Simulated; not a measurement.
# What PBE and CCSD(T) cost for SiHO2F

SiHO2F has 5 atoms, and is taken here as neutral and with spin multiplicity 1. A run at the CCSD(T)/def2-TZVPP level (149 basis functions) finished in 21 s, on 2 threads of an Intel Xeon Platinum 8259CL (Cascade Lake).

Neighbour distances: Si–F 1.58 Å, Si–O 1.72 Å, O–O 1.46 Å, O–H 0.97 Å. Single points, run with an electronic-structure code. Settings: def2-TZVPP (149 functions). Each one ran with 2 threads of an Intel Xeon Platinum 8259CL (Cascade Lake).

| Method | Energy (hartree) | Correlation energy (hartree) | HOMO–LUMO gap (eV) | Wall time | Notes |
| --- | --- | --- | --- | --- | --- |
| PBE-D4 | −540.01940 | – | – | 1.4 s |  |
| r²SCAN-D4 | −540.26229 | – | – | 2.6 s |  |
| B3LYP-D4 | −540.43129 | – | – | 2.1 s |  |
| PBE0-D4 | −540.02614 | – | 3.82 | 2.1 s |  |
| ωB97M-V | −540.32940 | – | – | 5.5 s |  |
| CCSD(T) | −539.55383 | −0.85653 | – | 21 s | 8 frozen orbitals |

At the same numerical settings on the same kind of machine, r²SCAN-D4 took about 1.8 times as long as PBE-D4, ωB97M-V about 3.8 times and CCSD(T) about 14 times.

The CCSD(T) run was launched with `dft run in.yaml --threads 2 --pin off --events-out ev --progress --plain --max-ram 4352MiB`.

Times are wall-clock times, each measured once on a shared host, where other jobs can slow it. The times of the program are those of a development build of December 2026. Unless noted, its times include a search for a lower state from other starts. Results belong to these settings; their convergence is not shown here.
